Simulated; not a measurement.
Timings for C2H7GaOSi: BLYP, CCSD(T) and more

C2H7GaOSi (SMILES [SiH3]OC=[CH][GaH2]) has 12 atoms, and is taken here as neutral and with spin multiplicity 1. A run at the CCSD(T)/def2-TZVPP level (281 basis functions) needed 7.2 min, on 4 threads of an Arm Neoverse V1. Every run below took under ten minutes.

Neighbour distances include: Ga–C 1.98 Å, Si–O 1.64 Å, C–O 1.37 Å, C–C 1.33 Å. Single points, computed with an electronic-structure code. Hardware for each run: 4 threads of an Arm Neoverse V1.

Method     Basis                       Energy (hartree)  Correlation energy (hartree)  HOMO–LUMO gap (eV)  Dipole (D)  Wall time  Notes
BLYP-D4    def2-TZVPP (281 functions)  −2370.08316       –                             4.08                –           3.4 s
revPBE-D4  def2-TZVPP (281 functions)  −2369.82701       –                             4.14                –           3.4 s
B97M-V     def2-TZVPP (281 functions)  −2369.59110       –                             4.53                –           16 s
r²SCAN-D4  def2-TZVPP (281 functions)  −2369.93076       –                             4.59                1.21        8.5 s      also forces
HSE06-D4   def2-TZVPP (281 functions)  −2369.48511       –                             5.30                –           6.0 s
PBE0-D4    def2-TZVPP (281 functions)  −2369.50136       –                             6.07                –           6.0 s
ωB97X-V    def2-TZVPP (281 functions)  −2369.77988       –                             10.38               –           14 s
PBE-QIDH   def2-TZVPP (281 functions)  −2369.04947       –                             –                   –           11 s       17 frozen orbitals
MP2        def2-QZVPP (540 functions)  −2368.18990       −1.21694                      –                   –           44 s       17 frozen orbitals
RPA@PBE    def2-TZVPP (281 functions)  −2368.35105       −1.52058                      –                   –           9.5 s      17 frozen orbitals
CCSD(T)    def2-TZVPP (281 functions)  −2367.91476       −0.99873                      –                   –           7.2 min    17 frozen orbitals

With matching settings and hardware, PBE-QIDH/def2-TZVPP took about 3.1 times as long as BLYP-D4/def2-TZVPP, RPA@PBE/def2-TZVPP about 2.8 times and CCSD(T)/def2-TZVPP about 130 times. No ratio to BLYP-D4/def2-TZVPP is drawn for r²SCAN-D4/def2-TZVPP or MP2/def2-QZVPP, since the runs differ in settings.

The CCSD(T)/def2-TZVPP run was launched with:
    dft run in.yaml --threads 4 --pin off --events-out ev --progress --plain --max-ram 10444MiB

Times are wall-clock times, each measured once on a shared host, where other jobs can slow it. The times of the program are those of a development build of December 2026. Unless noted, its times include a search for a lower state from other starts. Results belong to these settings; their convergence is not shown here.
